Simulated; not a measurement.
# C5H11NS: results and run times by method

C5H11NS (SMILES CCC(=S)N(C)C) has 18 atoms, and is taken here as neutral and with spin multiplicity 1. A run at the CCSD(T)/def2-SVP level (157 basis functions) finished in 50 s, on 4 threads of an Arm Neoverse V1. Every run below took under a minute.

Neighbour distances: C–S 1.67 Å, C–N 1.37 to 1.46 Å, C–C 1.52 Å, C–H 1.11 Å. Single points, computed with an electronic-structure code. Hardware for each run: 4 threads of an Arm Neoverse V1.

| Method | Basis | Energy (hartree) | Correlation energy (hartree) | Wall time | Notes |
| --- | --- | --- | --- | --- | --- |
| MP2 | def2-TZVPP (382 functions) | −649.05873 | −1.25082 | 13 s | 11 frozen orbitals |
| CCSD(T) | def2-SVP (157 functions) | −648.52605 | −1.12600 | 50 s | 11 frozen orbitals |

No cost ratio is given, since the runs differ in settings.

Another geometry was used too. Neighbour distances: C–S 1.65 Å, C–N 1.34 to 1.44 Å, C–C 1.50 to 1.53 Å, C–H 1.09 to 1.10 Å. Single point, computed with an electronic-structure code. Settings: def2-SVP (157 functions); no search from other starts. r²SCAN-D4 took 2.3 s on 4 threads of an Arm Neoverse V1. Result: energy −649.60659 hartree.

The CCSD(T)/def2-SVP run was launched with `dft run input.yaml --threads 4 --pin off --max-ram 7830MiB --events-out events.jsonl --progress --plain --runs-dir runs`.

Times are wall-clock times, each measured once on a host shared with other jobs, which makes it rough. The program was a development build of December 2026, and later builds may differ in speed. Unless noted, its times include a search for a lower state from other starts. Results belong to these settings; their convergence is not shown here.
